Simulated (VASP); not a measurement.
# P (R-3m) in VASP: elastic constants with LDA

Aim: the elastic constants of P with LDA.

All numbers are computed with VASP 6.6.1; they aren't measurements. Logs are shortened: lines on timing, memory, paths and dates and some standing lists are left out, and cuts for length are marked.

## (1) The structure

The structure is trigonal, space group R-3m (No. 166). Conventional cell: a = 3.451 Å, b = 3.451 Å, c = 9.389 Å, α = 90.00°, β = 90.00°, γ = 120.00°. P (site symmetry 3m) has 3 P at 2.29 Å as nearest neighbours.

This isn't the form of P at room conditions, which is orthorhombic.

## (2) Elastic constants, LDA

Contents of INCAR:

```
SYSTEM = P
ALGO = Normal
EDIFF = 1E-8
ENCUT = 600
GGA = CA
IBRION = 6
ISIF = 3
ISMEAR = 1
LASPH = .TRUE.
LCHARG = .TRUE.
LREAL = .FALSE.
LWAVE = .FALSE.
NBANDS = 12
NELM = 100
NFREE = 2
NSW = 1
POTIM = 0.015
PREC = Accurate
SIGMA = 0.05
```

Contents of KPOINTS:

```
k-points
0
G
  8 8 8
  0 0 0
```

Contents of POSCAR:

```
P
1.0
    3.7102201400      0.0000000000      0.0000000000
    2.1048558892      3.0553748007      0.0000000000
    2.1048558892      1.1059397351      2.8481945993
P
2
Direct
    0.7729197500      0.7729197500      0.7729197500
    0.2270802500      0.2270802500      0.2270802500
```

Potentials or basis: VASP PAW LDA potentials, release 64 (P).

Run with:

```bash
> cat potpaw_LDA.64/P/POTCAR > POTCAR
> mpirun -np 1 vasp_std > vasp.out
```

OUTCAR:

```text
SYSTEM = P
   EDIFF = 1E-8
   ENCUT = 600
   GGA = CA
   IBRION = 6
   ISIF = 3
   ISMEAR = 1
   LASPH = .TRUE.
   LREAL = .FALSE.
   NELM = 100
   NFREE = 2
   NSW = 1
   POTIM = 0.015
   PREC = Accurate

 ion  position               nearest neighbor table
   1  0.773  0.773  0.773-   2 2.29   2 2.29   2 2.29   2 2.82   2 2.82   2 2.82
   2  0.227  0.227  0.227-   1 2.29   1 2.29   1 2.29   1 2.82   1 2.82   1 2.82

  LATTYP: Found a trigonal (rhomboedric) cell.
 ALAT       =     3.7102201400
 COS(alpha) =     0.5673129383

  Lattice vectors:

 A1 = (   3.7102201400,   0.0000000000,   0.0000000000)
 A2 = (   2.1048558892,   3.0553748007,   0.0000000000)
 A3 = (   2.1048558892,   1.1059397351,   2.8481945993)

Analysis of symmetry for initial positions (statically):
=====================================================================
 Subroutine PRICEL returns:
 Original cell was already a primitive cell.

 Routine SETGRP: Setting up the symmetry group for a
 trigonal (rhombohedral) supercell.

 Subroutine GETGRP returns: Found 12 space group operations
 (whereof 12 operations were pure point group operations)
 out of a pool of 12 trial point group operations.

The static configuration has the point symmetry D_3d.

Analysis of symmetry for dynamics (positions and initial velocities):
=====================================================================
 Subroutine PRICEL returns:
 Original cell was already a primitive cell.

 Routine SETGRP: Setting up the symmetry group for a
 trigonal (rhombohedral) supercell.

 Subroutine GETGRP returns: Found 12 space group operations
 (whereof 12 operations were pure point group operations)
 out of a pool of 12 trial point group operations.

The dynamic configuration has the point symmetry D_3d.

 Subroutine INISYM returns: Found 12 space group operations
 (whereof 12 operations are pure point group operations),
 and found     1 'primitive' translations

----------------------------------------------------------------------------------------

                                     Primitive cell

  volume of cell :      32.2875

  direct lattice vectors                    reciprocal lattice vectors
     3.710220140  0.000000000  0.000000000     0.269525786 -0.185677036 -0.127085883
     2.104855889  3.055374801  0.000000000     0.000000000  0.327292089 -0.127085883
     2.104855889  1.105939735  2.848194599     0.000000000  0.000000000  0.351099605

  length of vectors
     3.710220140  3.710220140  3.710220140     0.351099605  0.351099605  0.351099605

  position of ions in fractional coordinates (direct lattice)
     0.772919750  0.772919750  0.772919750
     0.227080250  0.227080250  0.227080250

  ion indices of the primitive-cell ions
   primitive index   ion index
                 1           1
                 2           2

----------------------------------------------------------------------------------------

 KPOINTS: k-points

Automatic generation of k-mesh.
 Grid dimensions read from file:
 generate k-points for:    8    8    8

 Generating k-lattice:

  Cartesian coordinates                     Fractional coordinates (reciprocal lattice)
     0.033690723 -0.023209630 -0.015885735     0.125000000  0.000000000  0.000000000
[... 115 lines left out ...]
  Direction    XX          YY          ZZ          XY          YZ          ZX
  --------------------------------------------------------------------------------------
  -------------------------------------------------------------------------------------
  Total       -0.7189933     -0.5580560     -0.5254342     -0.1168070     -0.0420066     -0.0799481
  in kB      -35.6780910    -27.6920147    -26.0732431     -5.7962296     -2.0844611     -3.9672055
  external PRESSURE =     -29.8144496 kB  Pullay stress =       0.0000000 kB
[... 89 lines left out ...]
  FREE ENERGIE OF THE ION-ELECTRON SYSTEM (eV)
  ---------------------------------------------------
  free  energy   TOTEN  =       -12.1101779735 eV

  energy  without entropy=      -12.1100798788  energy(sigma->0) =      -12.11014528

[... ionic steps 4 to 12 ...]

--------------------------------------- Ionic step       13  -------------------------------------------

 number of electron      10.0000000 magnetization

------------------------ aborting loop because EDIFF is reached ----------------------------------------
[... 67 lines left out ...]
--------------------------------------- Ionic step       15  -------------------------------------------

 number of electron      10.0000000 magnetization

 Free energy of the ion-electron system (eV)
  ---------------------------------------------------
  ext. energy  EPLUGINS =         0.00000000
  ---------------------------------------------------
  free energy    TOTEN  =       -12.10355560 eV

  energy without entropy =      -12.10324161  energy(sigma->0) =      -12.10345094

 E-fermi :   8.9493     XC(G=0): -10.9005

 val. band max:        8.9469739845   @ k =   0.5000   0.5000   0.0000
 cond. band min:       8.9523349597   @ k =  -0.0000  -0.3750   0.1250
 fundamental gap:      0.0053609752
 Fermi energy:         8.9493002324

 k-point     1 :       0.0000    0.0000    0.0000
  band No.  band energies     occupation
      1      -7.5626      2.00000
      2       5.2766      2.00000
      3       5.7199      2.00000
      4       6.0343      2.00000
      5       6.0867      2.00000
      6      10.2637      0.00000
      7      11.5081      0.00000
      8      11.5935      0.00000
      9      14.6039      0.00000
     10      14.6721      0.00000
     11      15.8922      0.00000
     12      15.9986      0.00000
[... 331 lines left out ...]
 k-point    24 :       0.3750    0.1250    0.1250
  band No.  band energies     occupation
      1      -6.1366      2.00000
      2       0.3401      2.00000
      3       3.5191      2.00000
      4       5.7607      2.00000
      5       8.9349      1.46498
      6       9.4312     -0.00000
      7       9.6883     -0.00000
      8      12.5804      0.00000
      9      14.3597      0.00000
     10      15.3166      0.00000
     11      17.0074      0.00000
     12      20.5054      0.00000

 [... further k-points ...]
[... 5 lines left out ...]
  --------------------------------------------------------------------------------------
  -------------------------------------------------------------------------------------
  Total       -0.7649721     -0.6419183     -0.6431383     -0.0612520      0.0015710     -0.0419237
  in kB      -37.9596654    -31.8534525    -31.9139937     -3.0394633      0.0779577     -2.0803484
  external PRESSURE =     -33.9090372 kB  Pullay stress =       0.0000000 kB
[... 17 lines left out ...]
  FREE ENERGIE OF THE ION-ELECTRON SYSTEM (eV)
  ---------------------------------------------------
  free  energy   TOTEN  =       -12.1035556027 eV

  energy  without entropy=      -12.1032416095  energy(sigma->0) =      -12.10345094

 INTERNAL STRAIN TENSORS FROM STRAINED CELLS
 ============================================

 INTERNAL STRAIN TENSOR FOR ION    1 for displacements in x,y,z  (eV/Angst):
          X           Y           Z          XY          YZ          ZX
  --------------------------------------------------------------------------------
  x     6.73444     3.69192     5.07326    -1.76436    -0.86819    -1.10082
  y    -0.97647     6.08331     2.66561     1.99632     0.21290    -1.22344
  z    -0.66834     1.83401     4.22149    -1.74971     1.45453     2.86794

 INTERNAL STRAIN TENSORS FROM DISPLACED ATOMS
 ============================================

 INTERNAL STRAIN TENSOR FOR ION    1 for displacements in x,y,z  (eV/Angst):
          X           Y           Z          XY          YZ          ZX
  --------------------------------------------------------------------------------
  x     6.33031     4.57986     6.08062    -1.63252    -1.93250    -1.11737
  y     0.03229     5.70017     3.19490     1.41135     1.54524    -1.93250
  z     0.02210     2.68471     3.40348    -1.93250     1.53009     2.91211

 INTERNAL STRAIN TENSOR FOR ION    2 for displacements in x,y,z  (eV/Angst):
          X           Y           Z          XY          YZ          ZX
  --------------------------------------------------------------------------------
  x    -6.33031    -4.57986    -6.08062     1.63252     1.93250     1.11737
  y    -0.03229    -5.70017    -3.19490    -1.41135    -1.54524     1.93250
  z    -0.02210    -2.68471    -3.40348     1.93250    -1.53009    -2.91211

 Eigenvectors and eigenvalues of the dynamical matrix
 ----------------------------------------------------

   1 f  =    9.707312 THz    60.992841 2PiTHz  323.801080 cm-1    40.146199 meV
             X         Y         Z           dx          dy          dz
      6.121472  3.216362  2.201426    -0.596465   -0.313397   -0.214503
      1.798460  0.944952  0.646769     0.596465    0.313397    0.214503
[... 16 lines left out ...]
   5 f  =    0.000000 THz     0.000000 2PiTHz    0.000001 cm-1     0.000000 meV
             X         Y         Z           dx          dy          dz
      6.121472  3.216362  2.201426     0.577153   -0.350511    0.209848
      1.798460  0.944952  0.646769     0.577153   -0.350511    0.209848

   6 f/i=    0.000000 THz     0.000001 2PiTHz    0.000003 cm-1     0.000000 meV
             X         Y         Z           dx          dy          dz
      6.121472  3.216362  2.201426    -0.013764    0.346329    0.616333
      1.798460  0.944952  0.646769    -0.013764    0.346329    0.616333

--------------------------------------------------------------------------------------------------------

 ELASTIC MODULI CONTR FROM IONIC RELAXATION (kBar)
 Direction    XX          YY          ZZ          XY          YZ          ZX
 --------------------------------------------------------------------------------
 XX        -353.6423   -225.8867   -317.8120     91.6033    118.3705     62.6975
 YY        -225.8867   -520.1805   -459.8057     29.2688    -47.4801     72.2230
 ZZ        -317.8120   -459.8057   -490.7944    103.0578      9.6401     18.3474
 XY          91.6033     29.2688    103.0578    -81.7416    -22.9240     68.3780
 YZ         118.3705    -47.4801      9.6401    -22.9240    -85.3038    -35.9554
 ZX          62.6975     72.2230     18.3474     68.3780    -35.9554   -134.8433
 --------------------------------------------------------------------------------

 TOTAL ELASTIC MODULI (kBar)
 Direction    XX          YY          ZZ          XY          YZ          ZX
 --------------------------------------------------------------------------------
 XX         988.3999    133.8207    328.1693    -97.7027   -250.2589    -66.8722
 YY         133.8207   1018.9936    272.9806     75.4981    229.6747     27.6959
 ZZ         328.1693    272.9806    819.6597     40.0555     27.0037     51.3943
 XY         -97.7027     75.4981     40.0555    368.8895     12.5161   -258.2347
 YZ        -250.2589    229.6747     27.0037     12.5161    544.8005     17.8773
 ZX         -66.8722     27.6959     51.3943   -258.2347     17.8773    569.4320
 --------------------------------------------------------------------------------
```

It took 15 min on 1 thread of Intel Xeon Platinum 8488C (Sapphire Rapids), shared host; peak memory 0.35 GiB.

Results:

```
Voigt bulk modulus            : 45 GPa
Highest phonon frequency at Γ : 324 cm⁻¹
```

Phonon frequencies in cm⁻¹ (negative: imaginary):
```tsv
q point	frequencies
(0.000, 0.000, 0.000)	0 0 0 293 293 324
```

Elastic tensor in Voigt notation (GPa, in the Cartesian axes of the cell as first typed):
```
 95  10  30 -25  -7 -10
 10  99  25  23   3   8
 30  25  79   3   5   4
-25  23   3  54   2   1
 -7   3   5   2  57 -26
-10   8   4   1 -26  37
```

Clamped-ion elastic tensor (GPa):
```
131  33  62 -37 -13 -19
 33 151  71  28  -4   5
 62  71 128   2   3  -6
-37  28   2  63   5   4
-13  -4   3   5  70 -33
-19   5  -6   4 -33  45
```

Note on the elastic constants: the pressures along x, y and z are −3.6, −2.8 and −2.6 GPa, with shear stresses of up to 0.58 GPa, from OUTCAR's first "in kB" line. VASP's IBRION = 6 tables leave the pressure out of the nine constants of the upper-left block (C11, C12, …, C33). This is a convention, and it matters only for a stressed cell: the moduli and the test of stability need the slopes of stress against strain, which include it. So each of those nine had the mean of the pressures along its two axes added, and the others, such as C44, are unchanged. For a stress that isn't hydrostatic this is approximate, and the constants may still be off by about 0.96 GPa. That makes C11 95 GPa in place of 99, and the Voigt bulk modulus 45 GPa in place of 48. The table in the OUTCAR excerpt is as VASP printed it.

Caveat: the cell is under stress, which shifts elastic constants.
